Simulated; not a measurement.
# C20H12O5 at 2 levels of theory: results, times and hardware

C20H12O5 has 37 atoms, and is taken here with a charge of −1 and with spin multiplicity 2. A run at the PBE0-D4/def2-TZVP level (847 basis functions) finished in 20 s, on one NVIDIA H100 GPU and 2 threads of an AMD EPYC 7R13 (Zen 3). Every run below took under a minute.

Neighbour distances: C–O 1.36 to 1.37 Å, C–C 1.38 to 1.44 Å, C–H 1.09 to 1.10 Å. Single points, run with an electronic-structure code. Settings: def2-TZVP (847 functions); unrestricted; no search from other starts; density fitting. Hardware for each run: one NVIDIA H100 GPU and 2 threads of an AMD EPYC 7R13 (Zen 3).

| Method | Energy (hartree) | Wall time | Notes |
| --- | --- | --- | --- |
| PBE-D4 | −1144.56680 | 15 s | started from an earlier run |
| PBE0-D4 | −1144.58159 | 20 s |  |

No cost ratio is given, since the runs differ in settings. The highest filled level lies above zero in at least one run, where the extra charge is then held only by the finite basis. A busy host probably lengthened the run of PBE0-D4.

The PBE0-D4 run was launched with `dft run in.yaml --threads 2 --pin off --events-out ev --progress --plain --max-ram 32768MiB --backend cuda --devices 0, --max-vram 18GiB`.

Times are wall-clock times, each measured once on a host shared with other jobs, which makes it rough. Other jobs may have used the GPU too. The times of the program are those of a development build of December 2026. The results hold for the settings shown, and need not be converged.
